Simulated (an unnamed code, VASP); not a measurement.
# Ba3Sr3Hf3Zr3O18: PBEsol and HSE06

The system is an interface cell of composition Ba3Sr3Hf3Zr3O18. A run at the HSE06 level (30 atoms, 6×6×1 k mesh) needed 12 min in the unnamed code, on 4 threads of an AMD EPYC (Zen 3).

Cell: 30 atoms, edges of 4.130, 4.130 and 24.909 Å, angles of 90°. Single point, run with the unnamed code. Settings: plane waves to 420 eV with PAW (an earlier set); a 6×6×1 k mesh; no spin polarisation. HSE06 took 12 min on 4 threads of an AMD EPYC (Zen 3). Result: gap 4.88 eV.

The cell is the same as above. Single point with forces, stress and fields on a grid, run with VASP 6.6.1. Settings: plane waves to 520 eV with PAW (Ba_sv, Hf_pv, O, Sr_sv, Zr_sv); a 6×6×1 k mesh; no spin polarisation; PBEsol. Result: gap 3.28 eV, largest force 0.186 eV/Å.

The HSE06 run was launched with `dft run input.yaml --threads 4 --pin off --max-ram 12288MiB --backend cpu --events-out ev --progress --plain --runs-dir out`.

Times are wall-clock times, each measured once on a shared host, where other jobs can slow it. The unnamed code was a development build of December 2026, and later builds may differ in speed. Gaps lie between the cell's highest filled and lowest empty level on the k mesh. The results hold for the settings shown, and need not be converged.
